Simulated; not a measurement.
# C2H8Ge2 at 4 levels of theory: results, times and hardware

C2H8Ge2 (SMILES [CH3][GeH]=[GeH][CH3]) has 12 atoms, and is taken here as neutral and with spin multiplicity 1. A run at the CCSD(T)/def2-SVP level (132 basis functions) needed 10 s, on 2 threads of an Intel Xeon 6975P-C (Granite Rapids). Every run below took under a minute.

Neighbour distances: Ge–Ge 2.28 Å, Ge–C 1.96 Å, Ge–H 1.55 Å, C–H 1.10 Å. Single points, computed with an electronic-structure code. Each one ran with 2 threads of an Intel Xeon 6975P-C (Granite Rapids).

| Method | Basis | Energy (hartree) | Correlation energy (hartree) | HOMO–LUMO gap (eV) | Wall time | Notes |
| --- | --- | --- | --- | --- | --- | --- |
| PBE0 | def2-TZVPD (254 functions) | −4234.41253 | – | 3.66 | 6.9 s | also forces |
| MP2 | def2-TZVPP (270 functions) | −4231.99097 | −0.87137 | – | 6.0 s | 20 frozen orbitals |
| CCSD(T) | def2-SVP (132 functions) | −4231.32198 | −0.81927 | – | 10 s | 20 frozen orbitals |

No ratio to PBE0/def2-TZVPD is drawn for MP2/def2-TZVPP or CCSD(T)/def2-SVP, since the runs differ in settings.

Another geometry was used too. Neighbour distances: Ge–Ge 2.46 Å, Ge–C 2.01 Å, Ge–H 1.59 to 1.60 Å, C–H 1.09 Å. Single point, run with an electronic-structure code. Settings: def2-SVP (132 functions); no search from other starts. r²SCAN-D4 took 1.4 s on 2 threads of an Intel Xeon 6975P-C (Granite Rapids). Result: energy −4234.34786 hartree.

The CCSD(T)/def2-SVP run was launched with `dft run input.yaml --threads 2 --pin off --max-ram 4350MiB --events-out events.jsonl --progress --plain --runs-dir runs`.

Each time is the wall time of a single run on a host shared with other jobs, which makes it rough. The times of the program are those of a development build of December 2026. Unless noted, its times include a search for a lower state from other starts. Results belong to these settings; their convergence is not shown here.
